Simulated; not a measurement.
# C3H3FN2O2 at 3 levels of theory: results, times and hardware

C3H3FN2O2 (SMILES FCOc1ncno1) has 11 atoms, and is taken here as neutral and with spin multiplicity 1. A run at the CCSD(T)/def2-SVP level (127 basis functions) took 31 s, on 2 threads of an Intel Xeon at 2.7 GHz. Every run below took under a minute.

Neighbour distances include: C–F 1.35 Å, N–O 1.41 Å, C–O 1.32 to 1.41 Å, C–N 1.30 to 1.37 Å. Single points, computed with an electronic-structure code. Hardware for each run: 2 threads of an Intel Xeon at 2.7 GHz.
- MP2 (def2-TZVPP, 290 functions; 8 frozen orbitals): 11 s; energy −475.11588 hartree, correlation energy −1.56959 hartree
- CCSD(T) (def2-SVP, 127 functions; 8 frozen orbitals): 31 s; energy −474.29581 hartree, correlation energy −1.32137 hartree

No cost ratio is given, since the runs differ in settings.

Another geometry was used too. Neighbour distances include: C–F 1.36 Å, N–O 1.37 Å, C–O 1.32 to 1.39 Å, C–N 1.29 to 1.36 Å. Single point, run with an electronic-structure code. Settings: def2-SVP (127 functions); no search from other starts. r²SCAN-D4 took 2.3 s on 2 threads of an Intel Xeon at 2.7 GHz. Result: energy −475.26131 hartree.

The CCSD(T)/def2-SVP run was launched with `dft run input.yaml --threads 2 --pin off --max-ram 4350MiB --events-out events.jsonl --progress --plain --runs-dir runs`.

Each time is the wall time of a single run on a host shared with other jobs, which makes it rough. The program was a development build of December 2026, and later builds may differ in speed. Unless noted, its times include a search for a lower state from other starts. The results hold for the settings shown, and need not be converged.
